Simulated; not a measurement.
What PBE and CCSD(T) cost for TiGeH6O4

TiGeH6O4 has 12 atoms, and is taken here as neutral and with spin multiplicity 1. A run at the CCSD(T)/def2-TZVPP level (320 basis functions) finished in 13 s, on one NVIDIA H100 GPU and 4 threads of an AMD EPYC 7R13 (Zen 3). Every run below took under a minute.

Neighbour distances include: Ti–Ge 3.44 Å, Ge–O 1.77 Å, Ti–O 1.78 to 1.81 Å, Ge–H 1.54 Å. The geometry need not be a minimum. Single points, run with an electronic-structure code. Each one ran with one NVIDIA H100 GPU and 4 threads of an AMD EPYC 7R13 (Zen 3).

Method     Basis                       Energy (hartree)  Correlation energy (hartree)  HOMO–LUMO gap (eV)  Wall time  Notes
LDA        def2-TZVPP (320 functions)  −3224.01700       –                             –                   4.0 s
PBE-D4     def2-TZVPP (320 functions)  −3230.52980       –                             –                   6.5 s
B97M-V     def2-TZVPP (320 functions)  −3230.67532       –                             –                   7.0 s
r²SCAN-D4  def2-TZVPP (320 functions)  −3231.19535       –                             –                   7.0 s
B3LYP-D4   def2-TZVPP (320 functions)  −3231.44957       –                             –                   7.5 s
PBE0-D4    def2-TZVPP (320 functions)  −3230.57784       –                             7.49                6.0 s
ωB97M-V    def2-TZVPP (320 functions)  −3231.08384       –                             –                   6.5 s
PBE-QIDH   def2-TZVPP (320 functions)  −3230.09072       –                             –                   6.0 s      18 frozen orbitals
MP2        def2-QZVPP (590 functions)  −3229.20079       −2.03708                      –                   5.5 s      18 frozen orbitals
RPA@PBE    def2-TZVPP (320 functions)  −3229.49490       −2.55781                      –                   5.5 s      18 frozen orbitals
CCSD(T)    def2-TZVPP (320 functions)  −3228.83395       −1.74214                      –                   13 s       18 frozen orbitals

No ratio to PBE-D4/def2-TZVPP is drawn for the higher levels, because of different settings or a GPU on a shared host.

The CCSD(T)/def2-TZVPP run was launched with:
    dft run in.yaml --threads 4 --pin off --events-out ev --progress --plain --max-ram 66560MiB --backend cuda --devices 0, --max-vram 37GiB

Each time is the wall time of a single run on a shared host, where other jobs can slow it. Other jobs may have used the GPU too. The times of the program are those of a development build of December 2026. Unless noted, its times include a search for a lower state from other starts. Results belong to these settings; their convergence is not shown here.
